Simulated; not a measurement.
# Timings for C3H2P: HF and r²SCAN

C3H2P (SMILES [P-]=C1[C]C1) has 6 atoms, and is taken here with a charge of −1 and with spin multiplicity 3, which need not be its ground state. A run at the r²SCAN-D4/def2-SVPD level (100 basis functions) finished in 7.5 s, on 1 thread of an Intel Xeon at 2.5 GHz (Skylake/Cascade Lake). Every run below took under ten seconds.

Neighbour distances: C–P 1.68 Å, C–C 1.37 to 1.51 Å, C–H 1.09 Å. Single points, computed with an electronic-structure code. Settings: unrestricted. Hardware for each run: 1 thread of an Intel Xeon at 2.5 GHz (Skylake/Cascade Lake).
- r²SCAN-D4 (def2-SVPD, 100 functions; no search from other starts): 7.5 s; energy −456.45289 hartree
- HF (STO-3G, 26 functions): 0.67 s; energy −449.95425 hartree

No ratio is drawn from the two times, since the runs differ in settings. ⟨S²⟩ of the unrestricted determinant reaches 2.22, against 2.00 for a pure spin state.

The r²SCAN-D4/def2-SVPD run was launched with `dft run input.yaml --threads 1 --pin off --max-ram 2610MiB --events-out events.jsonl --progress --plain --runs-dir runs`.

Times are wall-clock times, each measured once on a shared host, where other jobs can slow it. The program was a development build of December 2026, and later builds may differ in speed. Unless noted, its times include a search for a lower state from other starts. Results belong to these settings; their convergence is not shown here.
